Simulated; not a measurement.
# SiH3SO at 6 levels of theory: results, times and hardware

SiH3SO has 6 atoms, and is taken here as neutral and with spin multiplicity 2. A run at the CCSD(T)/def2-TZVPP level (157 basis functions) finished in 28 s, on 2 threads of an Arm Neoverse V1. Every run below took under a minute.

Neighbour distances: Si–S 2.20 Å, S–O 1.51 Å, Si–H 1.48 to 1.49 Å. Single points, run with an electronic-structure code. Settings: def2-TZVPP (157 functions); unrestricted. Each run used 2 threads of an Arm Neoverse V1.

| Method | Energy (hartree) | Correlation energy (hartree) | Wall time | Notes |
| --- | --- | --- | --- | --- |
| PBE-D4 | −764.33383 | – | 5.0 s |  |
| r²SCAN-D4 | −764.63884 | – | 5.5 s |  |
| B3LYP-D4 | −764.77562 | – | 3.8 s |  |
| PBE0-D4 | −764.38680 | – | 3.8 s |  |
| ωB97M-V | −764.65269 | – | 12 s |  |
| CCSD(T) | −763.67083 | −0.57637 | 28 s | 11 frozen orbitals |

No ratio to PBE-D4 is drawn for the higher levels, because of different settings or searches for a lower state.

The CCSD(T) run was launched with `dft run in.yaml --threads 2 --pin off --events-out ev --progress --plain --max-ram 4352MiB`.

Each time is the wall time of a single run on a host shared with other jobs, which makes it rough. The program was a development build of December 2026, and later builds may differ in speed. Unless noted, its times include a search for a lower state from other starts. The results hold for the settings shown, and need not be converged.
